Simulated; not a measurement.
# Timings for WHSF5: PBE, PBE0 and more

WHSF5 has 8 atoms, and is taken here as neutral and with spin multiplicity 3, which need not be its ground state. A run at the PBE0-D4/def2-TZVP level (238 basis functions) needed 36 s, on 2 threads of an AMD EPYC 7R13 (Zen 3). Every run below took under a minute.

Neighbour distances: W–S 2.39 Å, W–F 1.86 to 1.89 Å, S–H 1.36 Å. Single points, computed with an electronic-structure code. Settings: def2-TZVP (238 functions); unrestricted; no search from other starts; core potential. Hardware for each run: 2 threads of an AMD EPYC 7R13 (Zen 3).

| Method | Energy (hartree) | Wall time | Notes |
| --- | --- | --- | --- |
| PBE-D4 | −964.94123 | 24 s | started from an earlier run |
| r²SCAN-D4 | −965.34565 | 42 s | started from an earlier run |
| PBE0-D4 | −964.89368 | 36 s |  |

No ratio to PBE-D4 is drawn for r²SCAN-D4 or PBE0-D4, because of different settings or a start from an earlier run.

The PBE0-D4 run was launched with `dft run in.yaml --threads 2 --pin off --events-out ev --progress --plain --max-ram 32768MiB --backend cpu`.

Times are wall-clock times, each measured once on a shared host, where other jobs can slow it. The times of the program are those of a development build of December 2026. Results belong to these settings; their convergence is not shown here.
